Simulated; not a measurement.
# What r²SCAN and CCSD(T) cost for C2H2SiSn

C2H2SiSn (SMILES [CH2]1[C]2=[Si]=[Sn]12) has 6 atoms, and is taken here as neutral and with spin multiplicity 1. A run at the CCSD(T)/def2-TZVP level (161 basis functions) took 40 s, on 2 threads of an Arm Neoverse V1. Every run below took under a minute.

Neighbour distances include: Sn–Si 2.71 Å, Sn–C 2.25 to 2.48 Å, Si–C 1.73 Å, C–C 1.39 Å. Single points, computed with an electronic-structure code. Settings: core potential. Hardware for each run: 2 threads of an Arm Neoverse V1.
- PBE0 (def2-TZVPD, 191 functions; also forces): 6.0 s; energy −580.97634 hartree, HOMO–LUMO gap 3.54 eV, dipole 2.27 D
- CCSD(T) (def2-TZVP, 161 functions; 11 frozen orbitals): 40 s; energy −579.91757 hartree, correlation energy −0.77595 hartree

No cost ratio is given, since the runs differ in settings.

Another geometry was used too. Neighbour distances include: Sn–Si 2.66 Å, Sn–C 2.28 to 2.39 Å, Si–C 1.77 Å, C–C 1.39 Å. Single point, run with an electronic-structure code. Settings: def2-SVP (82 functions); no search from other starts; core potential. r²SCAN-D4 took 1.5 s on 2 threads of an Arm Neoverse V1. Result: energy −581.00036 hartree.

The CCSD(T)/def2-TZVP run was launched with `dft run input.yaml --threads 2 --pin off --max-ram 4350MiB --events-out events.jsonl --progress --plain --runs-dir runs`.

Each time is the wall time of a single run on a shared host, where other jobs can slow it. The times of the program are those of a development build of December 2026. Unless noted, its times include a search for a lower state from other starts. The results hold for the settings shown, and need not be converged.
